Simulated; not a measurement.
# Timings for Mg5H10: PBE, CCSD(T) and more

Mg5H10 has 15 atoms, and is taken here as neutral and with spin multiplicity 1. A run at the CCSD(T)/def2-SVP level (140 basis functions) took 66 s, on 4 threads of an Arm Neoverse V1, building on an earlier run. Every run below took under five minutes.

Neighbour distances: Mg–Mg 2.88 to 3.49 Å, Mg–H 1.70 to 2.08 Å. Single points, computed with an electronic-structure code. Settings: no search from other starts; started from an earlier run. Each run used 4 threads of an Arm Neoverse V1.

| Method | Basis | Energy (hartree) | Correlation energy (hartree) | HOMO–LUMO gap (eV) | Dipole (D) | Wall time | Notes |
| --- | --- | --- | --- | --- | --- | --- | --- |
| PBE-D4 | def2-TZVP (220 functions) | −1005.74647 | – | 3.94 | 1.27 | 3.6 s | also forces |
| revPBE-D4 | def2-TZVP (220 functions) | −1006.20477 | – | 4.03 | – | 2.9 s |  |
| r²SCAN-D4 | def2-TZVP (220 functions) | −1006.26343 | – | 4.49 | – | 6.5 s |  |
| HF | def2-TZVP (220 functions) | −1003.85901 | – | 10.89 | – | 2.7 s |  |
| PBE0-D4 | def2-TZVP (220 functions) | −1005.86059 | – | 5.73 | – | 5.5 s |  |
| ωB97X-V | def2-TZVP (220 functions) | −1006.23302 | – | 9.78 | – | 14 s |  |
| MP2 | def2-TZVP (220 functions) | −1004.94038 | −1.08134 | – | – | 3.8 s | 5 frozen orbitals |
| CCSD(T) | def2-SVP (140 functions) | −1003.86061 | −0.37950 | – | – | 66 s | 5 frozen orbitals |

No ratio to PBE-D4/def2-TZVP is drawn for the higher levels, since the runs differ in settings.

The CCSD(T)/def2-SVP run was launched with `dft run in.yaml --threads 4 --pin off --events-out ev --progress --plain --max-ram 4787MiB`.

Times are wall-clock times, each measured once on a host shared with other jobs, which makes it rough. The program was a development build of December 2026, and later builds may differ in speed. The results hold for the settings shown, and need not be converged.
